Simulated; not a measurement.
# The cost of calculations on BH2TeCl

BH2TeCl has 5 atoms, and is taken here as neutral and with spin multiplicity 1. A run at the CCSD(T)/def2-TZVPP level (151 basis functions) took 35 s, on 2 threads of an Arm Neoverse V2. Every run below took under a minute.

Neighbour distances: Te–Cl 2.34 Å, B–Te 2.08 Å, B–H 1.19 Å. Single points, computed with an electronic-structure code. Settings: def2-TZVPP (151 functions); core potential. Each one ran with 2 threads of an Arm Neoverse V2.
- PBE-D4: 1.6 s; energy −754.07648 hartree
- r²SCAN-D4: 3.5 s; energy −754.36726 hartree
- B3LYP-D4: 2.4 s; energy −754.42974 hartree
- PBE0-D4: 2.2 s; energy −754.13562 hartree, HOMO–LUMO gap 4.82 eV
- ωB97M-V: 7.5 s; energy −754.24007 hartree
- CCSD(T) (10 frozen orbitals): 35 s; energy −753.16859 hartree, correlation energy −0.78452 hartree

At the same numerical settings on the same kind of machine, r²SCAN-D4 took about 2.2 times as long as PBE-D4, ωB97M-V about 4.7 times and CCSD(T) about 22 times.

The CCSD(T) run was launched with `dft run in.yaml --threads 2 --pin off --events-out ev --progress --plain --max-ram 4352MiB`.

Times are wall-clock times, each measured once on a host shared with other jobs, which makes it rough. The times of the program are those of a development build of December 2026. Unless noted, its times include a search for a lower state from other starts. Results belong to these settings; their convergence is not shown here.
